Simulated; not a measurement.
# C2H6F2O2Zr: results and run times by method

C2H6F2O2Zr has 13 atoms, and is taken here as neutral and with spin multiplicity 3, which need not be its ground state. A run at the PBE0-D4/def2-TZVP level (262 basis functions) took 28 s, on 4 threads of an Arm Neoverse V2. Every run below took under a minute.

Neighbour distances: Zr–F 1.93 Å, Zr–O 1.92 Å, C–O 1.39 Å, C–H 1.10 Å. Single points, run with an electronic-structure code. Settings: def2-TZVP (262 functions); unrestricted; no search from other starts; core potential. Each run used 4 threads of an Arm Neoverse V2.

| Method | Energy (hartree) | Wall time | Notes |
| --- | --- | --- | --- |
| PBE-D4 | −476.83696 | 15 s | started from an earlier run |
| r²SCAN-D4 | −477.08292 | 30 s | started from an earlier run |
| PBE0-D4 | −476.79057 | 28 s |  |

No ratio to PBE-D4 is drawn for r²SCAN-D4 or PBE0-D4, because of different settings or a start from an earlier run.

The PBE0-D4 run was launched with `dft run in.yaml --threads 4 --pin off --events-out ev --progress --plain --max-ram 4787MiB`.

Each time is the wall time of a single run on a host shared with other jobs, which makes it rough. The program was a development build of December 2026, and later builds may differ in speed. Results belong to these settings; their convergence is not shown here.
